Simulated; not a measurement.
# CH4AlOSi at 2 levels of theory: results, times and hardware

CH4AlOSi has 8 atoms, and is taken here as neutral and with spin multiplicity 2. A run at the r²SCAN-D4/def2-SVP level (84 basis functions) finished in 3.6 s, on 2 threads of an Arm Neoverse V1.

Neighbour distances include: Al–Si 2.54 Å, Si–O 1.51 Å, Si–C 1.95 Å, Al–C 2.03 Å. Single points, run with an electronic-structure code. Settings: unrestricted. Each run used 2 threads of an Arm Neoverse V1.
- r²SCAN-D4 (def2-SVP, 84 functions; no search from other starts): 3.6 s; energy −647.22348 hartree
- HF (STO-3G, 32 functions): 0.65 s; energy −638.07568 hartree

No ratio is drawn from the two times, since the runs differ in settings.

The r²SCAN-D4/def2-SVP run was launched with `dft run input.yaml --threads 2 --pin off --max-ram 4350MiB --events-out events.jsonl --progress --plain --runs-dir runs`.

Each time is the wall time of a single run on a shared host, where other jobs can slow it. The times of the program are those of a development build of December 2026. Unless noted, its times include a search for a lower state from other starts. Results belong to these settings; their convergence is not shown here.
